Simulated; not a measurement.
# The cost of calculations on Ga15AlSb16

The system is a periodic cell of composition Ga15AlSb16. A run at the HSE06 level (64 atoms, 1×1×1 k mesh) needed 42 s, on one NVIDIA GB200 GPU and 8 threads of an Arm Neoverse V2.

Cell: 64 atoms, edges of 12.225 Å, angles of 90°, 28.55 Å³ per atom. Single point with forces, populations and analysis of states, computed with an electronic-structure code. Settings: plane waves to 420 eV with PAW; a 1×1×1 k mesh; no spin polarisation. HSE06 took 42 s on one NVIDIA GB200 GPU and 8 threads of an Arm Neoverse V2. Result: gap 0.97 eV, largest force 0.065 eV/Å.

Starting cell: 64 atoms, edges of 12.232 Å, angles of 90°, 28.60 Å³ per atom. Relaxation of the atoms and part of the cell, computed with an electronic-structure code. Further output: populations. Settings: plane waves to 420 eV with PAW; a 1×1×1 shifted k mesh; no spin polarisation; symmetry off. PBEsol took 5.9 s on one NVIDIA GB200 GPU and 8 threads of an Arm Neoverse V2. Result: relaxed volume 28.55 Å³/atom, gap 0.74 eV.

The HSE06 run was launched with `dft run in.yaml --threads 8 --pin off --max-ram 118750MiB --runs-dir r --events-out ev --progress --plain --backend cuda --devices 0, --max-vram 170GiB`.

Times are wall-clock times, each measured once on a shared host, where other jobs can slow it. Other jobs may have used the GPU too. The times of the program are those of a development build of December 2026. Gaps are read on the k mesh, which can miss the band edges. Results belong to these settings; their convergence is not shown here.
